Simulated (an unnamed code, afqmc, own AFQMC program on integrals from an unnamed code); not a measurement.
# How long does CCSDT(Q) take for SiHO?

SiHO has 3 atoms, and is taken here as neutral and with spin multiplicity 2. A run at the CCSDT(Q)/cc-pVTZ level (78 basis functions) took 36 s in the unnamed code, on one NVIDIA H100 GPU and 1 thread of an AMD EPYC 7R13 (Zen 3).

Neighbour distances: Si–O 1.52 Å, Si–H 1.53 Å. Single points, computed with the unnamed code. Settings: unrestricted.

| Method | Basis | Energy (hartree) | Correlation energy (hartree) | Wall time | Hardware | Notes |
| --- | --- | --- | --- | --- | --- | --- |
| BLYP | def2-QZVPP (157 functions) | −365.33163 | – | 8.5 s | 1 × NVIDIA H100 + 2 threads, AMD EPYC 7R13 (Zen 3) |  |
| PBE | def2-QZVPP (157 functions) | −365.10479 | – | 11 s | 1 × NVIDIA H100 + 2 threads, AMD EPYC 7R13 (Zen 3) |  |
| B97M-V | def2-QZVPP (157 functions) | −365.22494 | – | 17 s | 1 × NVIDIA H100 + 2 threads, AMD EPYC 7R13 (Zen 3) |  |
| r²SCAN | def2-QZVPP (157 functions) | −365.26375 | – | 9.0 s | 1 × NVIDIA H100 + 2 threads, AMD EPYC 7R13 (Zen 3) |  |
| HF | def2-QZVPP (157 functions) | −364.38502 | – | 6.0 s | 1 thread, AMD EPYC 7R13 (Zen 3) |  |
| B3LYP | def2-QZVPP (157 functions) | −365.34948 | – | 14 s | 1 × NVIDIA H100 + 2 threads, AMD EPYC 7R13 (Zen 3) |  |
| PBE0 | def2-QZVPP (157 functions) | −365.11882 | – | 9.5 s | 1 × NVIDIA H100 + 2 threads, AMD EPYC 7R13 (Zen 3) |  |
| ωB97M-V | def2-QZVPP (157 functions) | −365.28107 | – | 12 s | 1 × NVIDIA H100 + 2 threads, AMD EPYC 7R13 (Zen 3) |  |
| B2PLYP | def2-QZVPP (157 functions) | −365.16922 | – | 9.0 s | 1 × NVIDIA H100 + 2 threads, AMD EPYC 7R13 (Zen 3) | 6 frozen orbitals |
| RPA@PBE | cc-pVDZ (37 functions) | −364.72969 | −0.43987 | 0.60 s | 1 thread, Intel Xeon 6975P-C (Granite Rapids) | 6 frozen orbitals |
| CCSD(T) | def2-QZVPP (157 functions) | −364.77138 | −0.38635 | 39 s | 1 × NVIDIA H100 + 2 threads, AMD EPYC 7R13 (Zen 3) | 6 frozen orbitals |
| CCSDT(Q) | cc-pVTZ (78 functions) | −364.73401 | −0.36567 | 36 s | 1 × NVIDIA H100 + 1 thread, AMD EPYC 7R13 (Zen 3) | 6 frozen orbitals |

No ratio to PBE/def2-QZVPP is drawn for the higher levels, because of different hardware or settings or searches for a lower state.

The geometry is the same as above. Single points, computed with afqmc (an in-house AFQMC program). Settings: unrestricted; 11 correlated electrons; integrals made beforehand.

| Method | Basis | Energy (hartree) | Hardware | Notes |
| --- | --- | --- | --- | --- |
| AFQMC/HF | cc-pVDZ (37 functions) | −364.60577 | 1 thread, Intel Xeon Platinum 8375C (Ice Lake) | phaseless, with the HF trial state; statistical error 2.48 millihartree |
| AFQMC/HF | cc-pVTZ (78 functions) | −364.73393 | 1 × NVIDIA H100 + 2 threads, AMD EPYC 7R13 (Zen 3) | phaseless, with the HF trial state; statistical error 1.09 millihartree |

The CCSDT(Q)/cc-pVTZ run was launched with `dft run in.yaml --threads 1 --pin off --events-out ev --progress --plain --max-ram 24576MiB --backend cuda --devices 0, --max-vram 18GiB`.

Times are wall-clock times, each measured once on a host shared with other jobs, which makes it rough. Other jobs may have used the GPU too. The unnamed code was a development build of December 2026, and later builds may differ in speed. Unless noted, its times include a search for a lower state from other starts. Results belong to these settings; their convergence is not shown here.
